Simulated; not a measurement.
# The cost of calculations on AlSiNH2

AlSiNH2 has 5 atoms, and is taken here as neutral and with spin multiplicity 1. A run at the CCSD(T)/def2-TZVPP level (143 basis functions) needed 7.0 s, on 2 threads of an Arm Neoverse V2.

Neighbour distances include: Al–Si 2.26 Å, Si–N 1.67 Å, Al–N 1.78 Å, Si–H 1.51 Å. Single points, run with an electronic-structure code. Settings: def2-TZVPP (143 functions). Each run used 2 threads of an Arm Neoverse V2.
- PBE-D4: 1.1 s; energy −587.50984 hartree
- r²SCAN-D4: 2.2 s; energy −587.76978 hartree
- B3LYP-D4: 1.5 s; energy −587.90157 hartree
- PBE0-D4: 1.4 s; energy −587.55218 hartree, HOMO–LUMO gap 4.21 eV
- ωB97M-V: 5.0 s; energy −587.79889 hartree
- CCSD(T) (11 frozen orbitals): 7.0 s; energy −586.86210 hartree, correlation energy −0.43074 hartree

With matching settings and hardware, r²SCAN-D4 took about 2.1 times as long as PBE-D4, ωB97M-V about 4.7 times and CCSD(T) about 6.7 times.

The CCSD(T) run was launched with `dft run in.yaml --threads 2 --pin off --events-out ev --progress --plain --max-ram 4352MiB`.

Each time is the wall time of a single run on a shared host, where other jobs can slow it. The program was a development build of December 2026, and later builds may differ in speed. Unless noted, its times include a search for a lower state from other starts. Results belong to these settings; their convergence is not shown here.
